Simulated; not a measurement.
# Timings for Si2H6O2: r²SCAN and PBE0

Si2H6O2 (SMILES O[SiH2]O[SiH3]) has 10 atoms, and is taken here as neutral and with spin multiplicity 3, which need not be its ground state. A run at the PBE0/def2-TZVPD level (220 basis functions) needed 74 s, on 1 thread of an Arm Neoverse V2. Every run below took under five minutes.

Neighbour distances: Si–O 1.65 to 1.66 Å, Si–H 1.48 to 1.49 Å, O–H 0.97 Å. Single point, computed with an electronic-structure code. Settings: def2-TZVPD (220 functions); unrestricted. PBE0 took 74 s on 1 thread of an Arm Neoverse V2. Result: energy −732.59054 hartree.

Another geometry was used too. Neighbour distances: Si–O 1.62 Å, Si–H 1.45 to 1.46 Å, O–H 0.95 Å. Single point, computed with an electronic-structure code. Settings: def2-SVP (94 functions); unrestricted; no search from other starts. r²SCAN-D4 took 6.3 s on 1 thread of an Arm Neoverse V2. Result: energy −732.45604 hartree.

The PBE0/def2-TZVPD run was launched with `dft run input.yaml --threads 1 --pin off --max-ram 2610MiB --events-out events.jsonl --progress --plain --runs-dir runs`.

Times are wall-clock times, each measured once on a shared host, where other jobs can slow it. The times of the program are those of a development build of December 2026. Unless noted, its times include a search for a lower state from other starts. The results hold for the settings shown, and need not be converged.
